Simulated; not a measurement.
C3H11OSi: results and run times by method

C3H11OSi (SMILES CC[SiH2][OH+]C) has 16 atoms, and is taken here with a charge of +1 and with spin multiplicity 1. A run at the r²SCAN-D4/def2-SVP level (129 basis functions) took 4.5 s, on 2 threads of an Intel Xeon at 2.5 GHz (Skylake/Cascade Lake). Every run below took under ten seconds.

Neighbour distances include: Si–O 1.88 Å, Si–C 1.89 Å, C–O 1.44 Å, C–C 1.54 Å. Single points, computed with an electronic-structure code. Each one ran with 2 threads of an Intel Xeon at 2.5 GHz (Skylake/Cascade Lake).

Method     Basis                     Energy (hartree)  Wall time  Notes
r²SCAN-D4  def2-SVP (129 functions)  −485.02017        4.5 s      no search from other starts
HF         STO-3G (40 functions)     −477.95392        0.78 s

No ratio is drawn from the two times, since the runs differ in settings.

The r²SCAN-D4/def2-SVP run was launched with:
    dft run input.yaml --threads 2 --pin off --max-ram 4350MiB --events-out events.jsonl --progress --plain --runs-dir runs

Times are wall-clock times, each measured once on a host shared with other jobs, which makes it rough. The program was a development build of December 2026, and later builds may differ in speed. Unless noted, its times include a search for a lower state from other starts. The results hold for the settings shown, and need not be converged.
